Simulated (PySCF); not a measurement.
# How long does PBE0 take for CH8FGe2P?

CH8FGe2P (SMILES F[CH]([GeH3])[GeH2][PH2]) has 13 atoms, and is taken here as neutral and with spin multiplicity 1. A TDDFT calculation at the PBE0/def2-SVPD level (207 basis functions) took 56 s in PySCF, on 1 thread of an Intel Xeon Platinum 8488C (Sapphire Rapids). Every run below took under a minute.

Neighbour distances include: Ge–P 2.29 Å, Ge–C 1.98 to 2.00 Å, C–F 1.40 Å, Ge–H 1.49 to 1.52 Å. TDDFT calculations with polarisability, computed with PySCF 2.14.0 (with in-house routines). Settings: def2-SVPD (207 functions); density fitting.

| Method | Lowest singlet excitation (eV) | HOMO–LUMO gap (eV) | Wall time | Hardware | Notes |
| --- | --- | --- | --- | --- | --- |
| PW91 | 5.85 | 5.62 | 44 s | 1 thread, Arm Neoverse V2 | 3 singlets and 2 triplets |
| PBE0 | 6.49 | 7.54 | 56 s | 1 thread, Intel Xeon Platinum 8488C (Sapphire Rapids) | 6 singlets and 2 triplets |

No cost ratio is given, since the runs differ in hardware and settings.

Times are wall-clock times, each measured once on a host shared with other jobs, which makes it rough. Results belong to these settings; their convergence is not shown here.
